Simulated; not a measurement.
# How long does r²SCAN take for Li6Ti2O7?

The system is a crystal of composition Li6Ti2O7. A run at the r²SCAN level (15 atoms, 5×5×5 k mesh) finished in 1.7 min, on 1 thread of an Arm Neoverse V1. Every run below took under five minutes.

Cell: 15 atoms, space group C2, edges of 5.769, 5.769 and 5.132 Å, angles of 107.8°, 107.8° and 60.9°, 9.30 Å³ per atom. Single points with forces, stress, populations, fields on a grid and field gradients, run with an electronic-structure code. Settings: a 5×5×5 k mesh; no spin polarisation. Each one ran with 1 thread of an Arm Neoverse V1.

| Method | Basis | Gap (eV) | Pressure (GPa) | Largest force (eV/Å) | Wall time |
| --- | --- | --- | --- | --- | --- |
| PBE | PAW, 420 eV | 2.44 | −0.8 | 0.557 | 58 s |
| r²SCAN | PAW, 500 eV | 2.82 | −4.6 | 0.517 | 1.7 min |

No ratio is drawn from the two times, since the runs differ in settings. The forces show that the atoms are well away from equilibrium.

The r²SCAN run was launched with `dft run input.yaml --threads 1 --pin off --max-ram 2560MiB --backend cpu --events-out ev --progress --plain --runs-dir out`.

Each time is the wall time of a single run on a shared host, where other jobs can slow it. The times of the program are those of a development build of December 2026. Gaps are read on the k mesh, which can miss the band edges. The results hold for the settings shown, and need not be converged.
